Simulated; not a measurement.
# CH2AlClI: results and run times by method

CH2AlClI (SMILES [CH2-][Al]([Cl])[I]) has 6 atoms, and is taken here with a charge of −1 and with spin multiplicity 3, which need not be its ground state. A run at the PBE0/def2-TZVPD level (203 basis functions) finished in 27 s, on 2 threads of an Arm Neoverse V1. Every run below took under a minute.

Neighbour distances: Al–I 2.57 Å, Al–Cl 2.19 Å, Al–C 1.81 Å, C–H 1.10 Å. Single point, run with an electronic-structure code. Settings: def2-TZVPD (203 functions); unrestricted; core potential. PBE0 took 27 s on 2 threads of an Arm Neoverse V1. Result: energy −1039.45793 hartree.

Another geometry was used too. Neighbour distances: Al–I 2.68 Å, Al–Cl 2.12 Å, Al–C 1.89 Å, C–H 1.11 Å. Single point, computed with an electronic-structure code. Settings: def2-SVPD (122 functions); unrestricted; no search from other starts; core potential. r²SCAN-D4 took 6.0 s on 2 threads of an Arm Neoverse V1. Result: energy −1039.49731 hartree.

The PBE0/def2-TZVPD run was launched with `dft run input.yaml --threads 2 --pin off --max-ram 4350MiB --events-out events.jsonl --progress --plain --runs-dir runs`.

Each time is the wall time of a single run on a host shared with other jobs, which makes it rough. The program was a development build of December 2026, and later builds may differ in speed. Unless noted, its times include a search for a lower state from other starts. Results belong to these settings; their convergence is not shown here.
